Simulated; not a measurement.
# GdIn: results and run times by method

The system is a crystal of composition GdIn. A relaxation of cell and atoms at the r²SCAN level (2 atoms, 14×14×16 k mesh) finished in 8.4 min, on 1 thread of an Arm Neoverse V2. Every run below took under ten minutes.

Starting cell: 2 atoms, space group P4/mmm, edges of 3.838, 3.838 and 3.712 Å, angles of 90°, 27.34 Å³ per atom. Relaxations of cell and atoms, run with an electronic-structure code. Further output: populations. Settings: a 14×14×16 k mesh; spin-polarised.

| Method | Basis | Relaxed volume (Å³/atom) | Gap (eV) | Net moment (μB) | Wall time | Hardware |
| --- | --- | --- | --- | --- | --- | --- |
| PBE | PAW, 420 eV | 27.70 | none | 7.17 | 5.9 min | 1 thread, Intel Xeon at 2.7 GHz |
| r²SCAN | PAW, 500 eV | 27.20 | none | 7.43 | 8.4 min | 1 thread, Arm Neoverse V2 |

No ratio is drawn from the two times, since the runs differ in hardware and settings.

The r²SCAN run was launched with `dft run input.yaml --threads 1 --pin off --max-ram 2560MiB --backend cpu --events-out ev --progress --plain --runs-dir out`.

Each time is the wall time of a single run on a shared host, where other jobs can slow it. The times of the program are those of a development build of December 2026. With spin, its times can include a search for a lower state. Some runs may not have reached the lowest state. The results hold for the settings shown, and need not be converged.
